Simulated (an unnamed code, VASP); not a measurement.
# BaPbO3: results and run times by method

The system is a crystal of composition BaPbO3. A run at the r²SCAN level (5 atoms, 8×8×8 k mesh) took 5.5 s in the unnamed code, on 1 thread of an Intel Xeon 6975P-C (Granite Rapids).

Cell: 5 atoms, space group Pm-3m, edges of 4.350 Å, angles of 90°, 16.46 Å³ per atom. Single points with forces and stress, run with the unnamed code. Settings: an 8×8×8 k mesh; no spin polarisation. Each run used 1 thread of an Intel Xeon 6975P-C (Granite Rapids).

| Method | Basis | Gap (eV) | Pressure (GPa) | Wall time | Notes |
| --- | --- | --- | --- | --- | --- |
| PBE | PAW, 420 eV | none | 0.0 | 32 s | also bands on a path, DOS, Bader charges, populations and fields on a grid |
| r²SCAN | PAW, 500 eV | none | −4.3 | 5.5 s |  |

No cost ratio is given, since the runs differ in settings.

Starting cell: 10 atoms, space group Pm-3m, edges of 6.054 Å, angles of 60°, 15.69 Å³ per atom. Relaxation of cell and atoms, computed with VASP 6.6.1. Settings: plane waves to 660 eV with PAW (Ba_sv, O, Pb_d); a 6×6×6 k mesh; no spin polarisation; r²SCAN+rVV10. Result: relaxed volume 15.80 Å³/atom, no gap.

r²SCAN+rVV10 includes a first relaxation with PBE.

The r²SCAN run was launched with `dft run input.yaml --threads 1 --pin off --max-ram 2560MiB --backend cpu --events-out ev --progress --plain --runs-dir out`.

Each time is the wall time of a single run on a shared host, where other jobs can slow it. The unnamed code was a development build of December 2026, and later builds may differ in speed. The results hold for the settings shown, and need not be converged.
